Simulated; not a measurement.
# The cost of calculations on C5H4BN

C5H4BN (SMILES N#CC1=CBC=C1) has 11 atoms, and is taken here as neutral and with spin multiplicity 1. A run at the CCSD(T)/def2-SVP level (118 basis functions) took 45 s, on 2 threads of an Intel Xeon at 2.5 GHz (Skylake/Cascade Lake). Every run below took under a minute.

Neighbour distances include: C–N 1.16 Å, C–C 1.34 to 1.52 Å, B–C 1.58 to 1.59 Å, C–H 1.09 Å. Single points, computed with an electronic-structure code. Hardware for each run: 2 threads of an Intel Xeon at 2.5 GHz (Skylake/Cascade Lake).

| Method | Basis | Energy (hartree) | Correlation energy (hartree) | Wall time | Notes |
| --- | --- | --- | --- | --- | --- |
| MP2 | def2-TZVPP (273 functions) | −271.87588 | −1.04063 | 35 s | 7 frozen orbitals |
| CCSD(T) | def2-SVP (118 functions) | −271.47691 | −0.94337 | 45 s | 7 frozen orbitals |

No ratio is drawn from the two times, since the runs differ in settings.

Another geometry was used too. Neighbour distances include: C–N 1.15 Å, C–C 1.34 to 1.50 Å, B–C 1.57 to 1.58 Å, C–H 1.08 Å. Single point, computed with an electronic-structure code. Settings: def2-SVP (118 functions); no search from other starts. r²SCAN-D4 took 5.7 s on 2 threads of an Intel Xeon at 2.5 GHz (Skylake/Cascade Lake). Result: energy −272.08620 hartree, HOMO–LUMO gap 1.87 eV.

The CCSD(T)/def2-SVP run was launched with `dft run input.yaml --threads 2 --pin off --max-ram 5220MiB --events-out events.jsonl --progress --plain --runs-dir runs`.

Times are wall-clock times, each measured once on a host shared with other jobs, which makes it rough. The times of the program are those of a development build of December 2026. Unless noted, its times include a search for a lower state from other starts. The results hold for the settings shown, and need not be converged.
